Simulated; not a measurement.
# What HF and r²SCAN cost for CHCaFO

CHCaFO (SMILES O=[CH][Ca][F]) has 5 atoms, and is taken here as neutral and with spin multiplicity 3, which need not be its ground state. A run at the r²SCAN-D4/def2-SVP level (71 basis functions) needed 3.9 s, on 1 thread of an Arm Neoverse V2. Every run below took under ten seconds.

Neighbour distances: Ca–F 1.88 Å, Ca–C 2.68 Å, C–O 1.20 Å, C–H 1.11 Å. Single points, computed with an electronic-structure code. Settings: unrestricted. Hardware for each run: 1 thread of an Arm Neoverse V2.

| Method | Basis | Energy (hartree) | Wall time | Notes |
| --- | --- | --- | --- | --- |
| r²SCAN-D4 | def2-SVP (71 functions) | −890.95374 | 3.9 s | no search from other starts |
| HF | STO-3G (29 functions) | −879.63659 | 0.84 s |  |

No ratio is drawn from the two times, since the runs differ in settings.

The r²SCAN-D4/def2-SVP run was launched with `dft run input.yaml --threads 1 --pin off --max-ram 2610MiB --events-out events.jsonl --progress --plain --runs-dir runs`.

Each time is the wall time of a single run on a shared host, where other jobs can slow it. The times of the program are those of a development build of December 2026. Unless noted, its times include a search for a lower state from other starts. Results belong to these settings; their convergence is not shown here.
